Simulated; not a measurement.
# Ga63GeP64 at 3 levels of theory: results, times and hardware

The system is a supercell of composition Ga63GeP64. A run at the HSE06 level (128 atoms, 1×1×1 shifted k mesh) took 5.4 min, on one NVIDIA H100 GPU and 4 threads of an AMD EPYC 7R13 (Zen 3), building on an earlier run.

Cell: 128 atoms, edges of 15.420 Å, angles of 60°, 20.25 Å³ per atom. Single points with forces, run with an electronic-structure code. Settings: spin-polarised; total moment held. Each one ran with one NVIDIA H100 GPU and 4 threads of an AMD EPYC 7R13 (Zen 3).
- PBE (plane waves to 420 eV with PAW (an earlier set); 2×2×2 shifted mesh; started from an earlier run; also populations, field gradients and analysis of states): 98 s; no gap, largest force 0.106 eV/Å, net moment 1.00 μB
- r²SCAN (plane waves to 500 eV with PAW (an earlier set); 2×2×2 shifted mesh): 34 s; no gap, largest force 0.113 eV/Å, net moment 1.00 μB
- HSE06 (plane waves to 420 eV with PAW (an earlier set); 1×1×1 shifted mesh; started from an earlier run; also populations, field gradients and analysis of states): 5.4 min; largest force 0.057 eV/Å

No ratio to PBE is drawn for r²SCAN or HSE06, since the runs differ in settings. At one k point in this cell, the results of HSE06 may be off.

Each time is the wall time of a single run on a shared host, where other jobs can slow it. Other jobs may have used the GPU too. The times of the program are those of a development build of December 2026. With spin, its times can include a search for a lower state. Results belong to these settings; their convergence is not shown here.
